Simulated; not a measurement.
# Si3H6F2: results and run times by method

Si3H6F2 (SMILES F[SiH](F)[SiH2][SiH3]) has 11 atoms, and is taken here as neutral and with spin multiplicity 3, which need not be its ground state. A run at the PBE0/def2-SVPD level (166 basis functions) took 37 s, on 2 threads of an AMD EPYC 7R43 (Zen 3). Every run below took under a minute.

Neighbour distances: Si–Si 2.34 to 2.35 Å, Si–F 1.62 to 1.63 Å, Si–H 1.48 to 1.49 Å. Single point, computed with an electronic-structure code. Settings: def2-SVPD (166 functions); unrestricted. PBE0 took 37 s on 2 threads of an AMD EPYC 7R43 (Zen 3). Result: energy −1070.70725 hartree.

Another geometry was used too. Neighbour distances: Si–Si 2.30 to 2.33 Å, Si–F 1.61 Å, Si–H 1.45 to 1.48 Å. Single point, run with an electronic-structure code. Settings: def2-SVP (112 functions); unrestricted; no search from other starts. r²SCAN-D4 took 15 s on 2 threads of an Intel Xeon at 2.5 GHz (Skylake/Cascade Lake). Result: energy −1071.07539 hartree.

The PBE0/def2-SVPD run was launched with `dft run input.yaml --threads 2 --pin off --max-ram 4350MiB --events-out events.jsonl --progress --plain --runs-dir runs`.

Each time is the wall time of a single run on a shared host, where other jobs can slow it. The program was a development build of December 2026, and later builds may differ in speed. Unless noted, its times include a search for a lower state from other starts. The results hold for the settings shown, and need not be converged.
